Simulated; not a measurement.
# EuPdTl2 at 3 levels of theory: results, times and hardware

The system is a crystal of composition EuPdTl2. A relaxation of cell and atoms at the r²SCAN level (8 atoms, 8×8×4 k mesh) needed 4.9 min, on 8 threads of an Arm Neoverse V2.

Starting cell: 8 atoms, space group Cmcm, edges of 5.862, 5.862 and 8.159 Å, angles of 90°, 90° and 135°, 24.80 Å³ per atom. Relaxations of cell and atoms, computed with an electronic-structure code. Further output: populations. Settings: an 8×8×4 k mesh; spin-polarised.

| Method | Basis | Relaxed volume (Å³/atom) | Gap (eV) | Net moment (μB) | Wall time | Hardware | Notes |
| --- | --- | --- | --- | --- | --- | --- | --- |
| PBE | PAW, 420 eV | 25.75 | none | 14.08 | 3.1 min | 8 threads, Arm Neoverse V2 | also fields on a grid |
| PBEsol | PAW, 420 eV | 23.92 | none | 14.03 | 2.1 min | 8 threads, Intel Xeon Platinum 8375C (Ice Lake) |  |
| r²SCAN | PAW, 500 eV | 24.94 | none | 14.27 | 4.9 min | 8 threads, Arm Neoverse V2 | also fields on a grid |

No ratio to PBE is drawn for r²SCAN, since the runs differ in settings.

The r²SCAN run was launched with `dft run input.yaml --threads 8 --pin off --max-ram 14336MiB --backend cpu --events-out ev --progress --plain --runs-dir out`.

Times are wall-clock times, each measured once on a shared host, where other jobs can slow it. The times of the program are those of a development build of December 2026. Some runs may not have reached the lowest state. Results belong to these settings; their convergence is not shown here.
